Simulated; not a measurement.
# Timings for AlSiPNH7O: LDA, CCSD(T) and more

AlSiPNH7O (SMILES [NH2][Al]([PH2])[O][SiH3]) has 12 atoms, and is taken here as neutral and with spin multiplicity 1. A run at the CCSD(T)/def2-TZVPP level (286 basis functions) finished in 4.2 min, on 4 threads of an Arm Neoverse V1.

Neighbour distances include: Al–P 2.32 Å, Si–O 1.62 Å, Al–O 1.69 Å, Al–N 1.76 Å. Single points, computed with an electronic-structure code. Each one ran with 4 threads of an Arm Neoverse V1.

| Method | Basis | Energy (hartree) | Correlation energy (hartree) | HOMO–LUMO gap (eV) | Dipole (D) | Wall time | Notes |
| --- | --- | --- | --- | --- | --- | --- | --- |
| LDA | def2-TZVPP (286 functions) | −1003.19185 | – | 4.92 | – | 1.8 s |  |
| BLYP-D4 | def2-TZVPP (286 functions) | −1007.68250 | – | 4.93 | – | 2.9 s |  |
| B97M-V | def2-TZVPP (286 functions) | −1007.45269 | – | 5.47 | – | 13 s |  |
| r²SCAN-D4 | def2-TZVPP (286 functions) | −1007.55800 | – | 5.69 | 1.85 | 7.0 s | also forces |
| HSE06-D4 | def2-TZVPP (286 functions) | −1007.16656 | – | 6.25 | – | 5.5 s |  |
| LC-ωPBE | def2-TZVPP (286 functions) | −1007.34738 | – | 11.70 | – | 3.7 s |  |
| PBE0-D4 | def2-TZVPP (286 functions) | −1007.19345 | – | 7.01 | – | 4.6 s |  |
| PBE-QIDH | def2-TZVPP (286 functions) | −1006.91394 | – | – | – | 8.0 s | 17 frozen orbitals |
| MP2 | def2-QZVPP (534 functions) | −1006.13732 | −0.86886 | – | – | 31 s | 17 frozen orbitals |
| RPA@PBE | def2-TZVPP (286 functions) | −1006.54199 | −1.37458 | – | – | 8.0 s | 17 frozen orbitals |
| CCSD(T) | def2-TZVPP (286 functions) | −1006.12773 | −0.89285 | – | – | 4.2 min | 17 frozen orbitals |

At the same numerical settings on the same kind of machine, PBE-QIDH/def2-TZVPP took about 4.5 times as long as LDA/def2-TZVPP, RPA@PBE/def2-TZVPP about 4.5 times and CCSD(T)/def2-TZVPP about 140 times. No ratio to LDA/def2-TZVPP is drawn for r²SCAN-D4/def2-TZVPP or MP2/def2-QZVPP, since the runs differ in settings.

The CCSD(T)/def2-TZVPP run was launched with `dft run in.yaml --threads 4 --pin off --events-out ev --progress --plain --max-ram 10444MiB`.

Times are wall-clock times, each measured once on a host shared with other jobs, which makes it rough. The times of the program are those of a development build of December 2026. Unless noted, its times include a search for a lower state from other starts. The results hold for the settings shown, and need not be converged.
